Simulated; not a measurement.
# CH2BrF3Si at 4 levels of theory: results, times and hardware

CH2BrF3Si (SMILES F[Si](F)(F)CBr) has 8 atoms, and is taken here as neutral and with spin multiplicity 1. A run at the CCSD(T)/def2-SVP level (116 basis functions) finished in 22 s, on 2 threads of an Intel Xeon Platinum 8488C (Sapphire Rapids). Every run below took under a minute.

Neighbour distances: C–Br 1.94 Å, Si–F 1.60 Å, Si–C 1.85 Å, C–H 1.10 Å. Single points, run with an electronic-structure code. Each one ran with 2 threads of an Intel Xeon Platinum 8488C (Sapphire Rapids).
- PBE0 (def2-SVPD, 170 functions; also forces): 7.8 s; energy −3201.29847 hartree, HOMO–LUMO gap 7.39 eV, dipole 2.18 D
- MP2 (def2-TZVPP, 242 functions; 18 frozen orbitals): 10 s; energy −3200.39467 hartree, correlation energy −1.30518 hartree
- CCSD(T) (def2-SVP, 116 functions; 18 frozen orbitals): 22 s; energy −3199.27302 hartree, correlation energy −1.05355 hartree

No ratio to PBE0/def2-SVPD is drawn for MP2/def2-TZVPP or CCSD(T)/def2-SVP, since the runs differ in settings.

Another geometry was used too. Neighbour distances: C–Br 1.96 Å, Si–F 1.58 Å, Si–C 1.88 Å, C–H 1.09 Å. Single point, computed with an electronic-structure code. Settings: def2-SVP (116 functions); no search from other starts. r²SCAN-D4 took 2.5 s on 2 threads of an Intel Xeon Platinum 8488C (Sapphire Rapids). Result: energy −3201.83444 hartree, HOMO–LUMO gap 5.62 eV.

The CCSD(T)/def2-SVP run was launched with `dft run input.yaml --threads 2 --pin off --max-ram 4350MiB --events-out events.jsonl --progress --plain --runs-dir runs`.

Times are wall-clock times, each measured once on a host shared with other jobs, which makes it rough. The times of the program are those of a development build of December 2026. Unless noted, its times include a search for a lower state from other starts. Results belong to these settings; their convergence is not shown here.
